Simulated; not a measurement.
# How long does B3LYP take for CH6BCl?

CH6BCl has 9 atoms, and is taken here as neutral and with spin multiplicity 1. A geometry optimisation at the B3LYP/def2-SVP level (76 basis functions) needed 61 s, on 1 thread of an Intel Xeon 6975P-C (Granite Rapids).

Neighbour distances at the start include: B–Cl 1.77 Å, B–C 1.58 Å, C–H 1.10 to 1.11 Å, B–H 1.20 Å. No bond of normal length joins CH4BCl and H2, which come within 2.22 Å. Geometry optimisation, computed with an electronic-structure code. Settings: def2-SVP (76 functions). B3LYP took 61 s on 1 thread of an Intel Xeon 6975P-C (Granite Rapids). Result: energy −526.60299 hartree, dipole 1.31 D.

Neighbour distances at the start include: B–Cl 1.77 Å, B–C 1.58 Å, C–H 1.10 to 1.11 Å, B–H 1.21 Å. No bond of normal length joins CH4BCl and H2, which come within 2.19 Å. Geometry optimisation, computed with an electronic-structure code. Settings: def2-SVP (76 functions). r²SCAN took 18 s on 2 threads of an Intel Xeon 6975P-C (Granite Rapids). Result: energy −526.49972 hartree, dipole 1.36 D.

The B3LYP run was launched with `dft run input.yaml --threads 1 --pin off --max-ram 2048MiB --backend cpu --events-out ev --progress --plain --runs-dir out`.

Each time is the wall time of a single run on a host shared with other jobs, which makes it rough. The times of the program are those of a development build of December 2026. Unless noted, its times include a search for a lower state from other starts. Results belong to these settings; their convergence is not shown here.
